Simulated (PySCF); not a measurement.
# How long does PBE0 take for C4H4F2O3?

C4H4F2O3 (SMILES C=C(OC(F)F)C(=O)O) has 13 atoms, and is taken here as neutral and with spin multiplicity 1. An NMR calculation at the PBE0/pcSseg-1 level (173 basis functions) finished in 22 s in PySCF, on 1 thread of an Arm Neoverse V1.

Neighbour distances include: C–F 1.34 to 1.35 Å, C–O 1.21 to 1.38 Å, C–C 1.33 to 1.49 Å, O–H 0.97 Å. NMR calculations, computed with PySCF 2.14.0 (with in-house routines). Settings: density fitting. Hardware for each run: 1 thread of an Arm Neoverse V1.

| Method | Basis | Mean C shielding (ppm) | Mean H shielding (ppm) | HOMO–LUMO gap (eV) | Wall time | Notes |
| --- | --- | --- | --- | --- | --- | --- |
| PBE | pcSseg-1 (173 functions) | 43.0 | 25.13 | 3.99 | 30 s |  |
| PBE0 | pcSseg-1 (173 functions) | 46.2 | 25.12 | 6.22 | 22 s | also field gradients |
| mPW1PW91 | STO-3G (49 functions) | 130.1 | 27.15 | 6.43 | 5.1 s | continuum solvent, acetonitrile |

No ratio to PBE/pcSseg-1 is drawn for PBE0/pcSseg-1 or mPW1PW91/STO-3G, since the runs differ in settings.

Times are wall-clock times, each measured once on a host shared with other jobs, which makes it rough. The results hold for the settings shown, and need not be converged.
